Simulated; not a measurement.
# How long does MP2 take for PrH12O6?

PrH12O6 has 19 atoms, and is taken here with a charge of +3 and with spin multiplicity 3, which need not be its ground state. A run at the MP2/def2-SVP level (222 basis functions) finished in 3.6 min, on 4 threads of an Intel Xeon at 2.5 GHz, building on an earlier run. Every run below took under ten minutes.

Neighbour distances: Pr–O 2.42 to 2.43 Å, O–H 0.98 Å. Single points, run with an electronic-structure code. Settings: unrestricted; no search from other starts; core potential; started from an earlier run. Each run used 4 threads of an Intel Xeon at 2.5 GHz.

| Method | Basis | Energy (hartree) | Correlation energy (hartree) | Wall time | Notes |
| --- | --- | --- | --- | --- | --- |
| PBE-D4 | def2-SVP (222 functions) | −973.84909 | – | 61 s |  |
| r²SCAN-D4 | def2-TZVP (351 functions) | −974.78277 | – | 5.7 min |  |
| PBE0-D4 | def2-SVP (222 functions) | −973.84105 | – | 2.2 min |  |
| MP2 | def2-SVP (222 functions) | −972.50462 | −2.01533 | 3.6 min | 10 frozen orbitals |

No ratio to PBE-D4/def2-SVP is drawn for r²SCAN-D4/def2-TZVP, PBE0-D4/def2-SVP or MP2/def2-SVP, because of different settings or a start from an earlier run.

The MP2/def2-SVP run was launched with `dft run in.yaml --threads 4 --pin off --events-out ev --progress --plain --max-ram 6963MiB`.

Times are wall-clock times, each measured once on a host shared with other jobs, which makes it rough. The program was a development build of December 2026, and later builds may differ in speed. The results hold for the settings shown, and need not be converged.
